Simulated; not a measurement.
# How long does full CI take for MgAlH?

MgAlH has 3 atoms, and is taken here as neutral and with spin multiplicity 1. A run at the full CI/6-31G level (28 basis functions) needed 1.9 s, on 1 thread of an Arm Neoverse V1. Every run below took under ten seconds.

Neighbour distances: Mg–Al 2.89 Å, Al–H 1.70 Å. The geometry need not be a minimum. Single points, computed with an electronic-structure code.

| Method | Basis | Energy (hartree) | Correlation energy (hartree) | Wall time | Hardware | Notes |
| --- | --- | --- | --- | --- | --- | --- |
| PBE | 6-31G (28 functions) | −442.75025 | – | 1.1 s | 1 thread, Arm Neoverse V1 | unrestricted |
| r²SCAN | 6-31G (28 functions) | −442.94660 | – | 3.5 s | 1 thread, Arm Neoverse V1 | unrestricted |
| HF | 6-31G (28 functions) | −442.01489 | – | 0.42 s | 1 thread, Arm Neoverse V1 | unrestricted |
| B3LYP | 6-31G (28 functions) | −443.05714 | – | 1.4 s | 1 thread, Arm Neoverse V1 | unrestricted |
| PBE0 | 6-31G (28 functions) | −442.78923 | – | 1.8 s | 1 thread, Arm Neoverse V1 | unrestricted |
| ωB97M-V | 6-31G (28 functions) | −442.98317 | – | 7.0 s | 1 thread, Arm Neoverse V1 | unrestricted |
| B2PLYP | 6-31G (28 functions) | −442.76314 | – | 1.9 s | 1 thread, Arm Neoverse V1 | 10 frozen orbitals; unrestricted |
| MP2 | 6-31G (28 functions) | −442.05975 | −0.04486 | 0.42 s | 1 thread, Arm Neoverse V1 | 10 frozen orbitals; unrestricted |
| RPA@PBE | 6-31G (28 functions) | −442.14003 | −0.13969 | 1.6 s | 1 thread, Arm Neoverse V1 | 10 frozen orbitals; unrestricted |
| SC-NEVPT2(2,4) | def2-mTZVP (39 functions) | −442.19122 | – | 0.57 s | 1 thread, Arm Neoverse V1 | frozen core |
| CCSD(T) | STO-3G (19 functions) | −436.59407 | −0.07859 | 0.24 s | 1 thread, Intel Xeon Platinum 8488C (Sapphire Rapids) | 10 frozen orbitals; unrestricted |
| CCSDT | def2-mTZVP (39 functions) | −442.14128 | −0.09110 | 3.1 s | 1 thread, Arm Neoverse V1 | 10 frozen orbitals; unrestricted |
| CCSDT(Q) | 6-31G (28 functions) | −442.09748 | −0.08505 | 0.78 s | 1 thread, Arm Neoverse V1 | 10 frozen orbitals |
| CCSDTQ | 6-31G (28 functions) | −442.09753 | −0.08510 | 2.5 s | 1 thread, Arm Neoverse V1 | 10 frozen orbitals |
| full CI | 6-31G (28 functions) | −442.09753 | – | 1.9 s | 1 thread, Arm Neoverse V1 | 10 frozen orbitals |

On like hardware and at like settings, full CI/6-31G took about 0.76 times as long as CCSDTQ/6-31G. A ratio under one can come from fewer iterations or a quieter host. ⟨S²⟩ of the unrestricted determinant reaches 0.41, against 0.00 for a pure spin state. The T1 diagnostic reaches 0.084, so coupled cluster is less dependable here than usual.

The full CI/6-31G run was launched with `dft run in.yaml --threads 1 --pin off --events-out ev --progress --plain --max-ram 2393MiB`.

Times are wall-clock times, each measured once on a shared host, where other jobs can slow it. The program was a development build of December 2026, and later builds may differ in speed. Unless noted, its times include a search for a lower state from other starts. Results belong to these settings; their convergence is not shown here.
